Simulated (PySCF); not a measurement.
# C4N4ORe at 4 levels of theory: results, times and hardware

C4N4ORe has 10 atoms, and is taken here with a charge of +1 and with spin multiplicity 1. A run at the ωB97X level (158 basis functions) finished in 11 s in PySCF, on 4 threads of an Arm Neoverse V1, building on an earlier run.

Neighbour distances: Re–O 1.68 Å, Re–C 2.03 Å, C–N 1.19 Å. Single points with forces, run with PySCF 2.14.0. Settings: Re def2-SVP with ECP60, O def2-SVP, C def2-SVP, N def2-SVP (158 functions); density fitting; started from an earlier run. Each one ran with 4 threads of an Arm Neoverse V1.

| Method | Energy (hartree) | HOMO–LUMO gap (eV) | Wall time |
| --- | --- | --- | --- |
| revPBE | −524.12394 | 0.95 | 7.6 s |
| r²SCAN | −523.90720 | 1.05 | 13 s |
| HF | −520.64495 | 7.01 | 4.7 s |
| ωB97X | −523.92032 | 5.99 | 11 s |

No ratio to revPBE is drawn for r²SCAN or ωB97X, because of a start from an earlier run.

The ωB97X run was launched with `OMP_NUM_THREADS=4 python run.py`.

Times are wall-clock times, each measured once on a shared host, where other jobs can slow it. The results hold for the settings shown, and need not be converged.
